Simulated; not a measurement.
# SnGeI6: results and run times by method

The system is a crystal of composition SnGeI6. A relaxation of cell and atoms at the r²SCAN+rVV10 level (8 atoms, 6×4×4 k mesh) needed 6.7 min, on 4 threads of an Arm Neoverse V1.

Starting cell: 8 atoms, space group Amm2, edges of 4.003, 8.696 and 8.696 Å, angles of 70°, 90° and 90°, 35.56 Å³ per atom. Relaxation of cell and atoms, run with an electronic-structure code. Settings: plane waves to 500 eV with PAW; a 6×4×4 k mesh; no spin polarisation. r²SCAN+rVV10 took 6.7 min on 4 threads of an Arm Neoverse V1. Result: relaxed volume 37.69 Å³/atom, no gap.

Starting cell: 8 atoms, space group P1, edges of 3.923, 8.688 and 8.818 Å, angles of 70°, 88.5° and 90.6°, 35.27 Å³ per atom. Relaxation of cell and atoms, computed with an electronic-structure code. Settings: plane waves to 420 eV with PAW; a 4×2×2 k mesh; no spin polarisation. PBEsol took 4.2 min on 4 threads of an Arm Neoverse V1. Result: relaxed volume 36.85 Å³/atom, gap 0.17 eV.

The r²SCAN+rVV10 run was launched with `dft run input.yaml --threads 4 --pin off --max-ram 4608MiB --backend cpu --events-out ev --progress --plain --runs-dir out`.

Times are wall-clock times, each measured once on a host shared with other jobs, which makes it rough. The times of the program are those of a development build of December 2026. Gaps are read on the k mesh, which can miss the band edges. The results hold for the settings shown, and need not be converged.
